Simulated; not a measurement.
# The cost of calculations on In15O24

The system is a supercell of composition In15O24 with a charge of −2 per cell. A run at the HSE06 level (39 atoms, 1×1×1 shifted k mesh) took 2.9 min, on 8 threads of an Intel Xeon Platinum 8375C (Ice Lake), building on an earlier run.

Cell: 39 atoms, edges of 8.910 Å, angles of 109.5°, 13.96 Å³ per atom. Single points with forces, run with an electronic-structure code. Settings: a 1×1×1 shifted k mesh; spin-polarised; total moment held. Each run used 8 threads of an Intel Xeon Platinum 8375C (Ice Lake).

| Method | Basis | Gap (eV) | Largest force (eV/Å) | Net moment (μB) | Wall time | Notes |
| --- | --- | --- | --- | --- | --- | --- |
| PBE | PAW (an earlier set), 550 eV | 0.04 | 0.049 | 1.00 | 13 s |  |
| r²SCAN | PAW (an earlier set), 500 eV | 0.07 | 0.263 | 1.00 | 16 s |  |
| HSE06 | PAW (an earlier set), 420 eV | 0.69 | 0.616 | 1.00 | 2.9 min | started from an earlier run; also populations, field gradients and analysis of states |

No ratio to PBE is drawn for r²SCAN or HSE06, since the runs differ in settings. At one k point in this cell, the results of HSE06 may be off.

The HSE06 run was launched with `dft run input.yaml --threads 8 --pin off --max-ram 18841MiB --backend cpu --events-out ev --progress --plain --runs-dir out`.

Each time is the wall time of a single run on a host shared with other jobs, which makes it rough. The program was a development build of December 2026, and later builds may differ in speed. With spin, its times can include a search for a lower state. Gaps lie between the cell's highest filled and lowest empty level on the k mesh. The 1×1×1 mesh is coarse, and a denser one would cost more. Results belong to these settings; their convergence is not shown here.
